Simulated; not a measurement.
# Timings for C5H3BClN: HF and r²SCAN

C5H3BClN (SMILES N#CC1=C(Cl)C=CB1) has 11 atoms, and is taken here as neutral and with spin multiplicity 1. A run at the r²SCAN-D4/def2-SVP level (131 basis functions) needed 1.4 s, on 2 threads of an Intel Xeon 6975P-C (Granite Rapids).

Neighbour distances include: C–Cl 1.70 Å, C–N 1.15 Å, C–C 1.34 to 1.48 Å, B–C 1.57 to 1.58 Å. Single points, run with an electronic-structure code. Hardware for each run: 2 threads of an Intel Xeon 6975P-C (Granite Rapids).
- r²SCAN-D4 (def2-SVP, 131 functions; no search from other starts): 1.4 s; energy −731.52838 hartree, HOMO–LUMO gap 1.73 eV
- HF (STO-3G, 47 functions): 0.20 s; energy −721.37374 hartree

No ratio is drawn from the two times, since the runs differ in settings.

The r²SCAN-D4/def2-SVP run was launched with `dft run input.yaml --threads 2 --pin off --max-ram 5220MiB --events-out events.jsonl --progress --plain --runs-dir runs`.

Each time is the wall time of a single run on a host shared with other jobs, which makes it rough. The program was a development build of December 2026, and later builds may differ in speed. Unless noted, its times include a search for a lower state from other starts. Results belong to these settings; their convergence is not shown here.
